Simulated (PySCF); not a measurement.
# The cost of calculations on C5H9NO2

C5H9NO2 (SMILES CNC(=O)C=CCO) has 17 atoms, and is taken here as neutral and with spin multiplicity 1. An NMR calculation at the PBE0/pcSseg-1 level (181 basis functions) finished in 24 s in PySCF, on 1 thread of an Intel Xeon Platinum 8375C (Ice Lake).

Neighbour distances include: C–O 1.22 to 1.40 Å, C–N 1.35 to 1.44 Å, C–C 1.33 to 1.51 Å, O–H 0.98 Å. NMR calculations, computed with PySCF 2.14.0 (with in-house routines). Settings: density fitting.
- BHandHLYP (pcseg-1, 157 functions; continuum solvent, dimethylsulfoxide; also field gradients): 48 s on 1 thread of an Intel Xeon at 2.7 GHz; mean C shielding 85.4 ppm, mean H shielding 27.16 ppm, HOMO–LUMO gap 8.46 eV
- PBE0 (pcSseg-1, 181 functions; continuum solvent, water): 24 s on 1 thread of an Intel Xeon Platinum 8375C (Ice Lake); mean C shielding 76.3 ppm, mean H shielding 26.78 ppm, HOMO–LUMO gap 6.24 eV

No cost ratio is given, since the runs differ in hardware and settings.

Each time is the wall time of a single run on a host shared with other jobs, which makes it rough. Results belong to these settings; their convergence is not shown here.
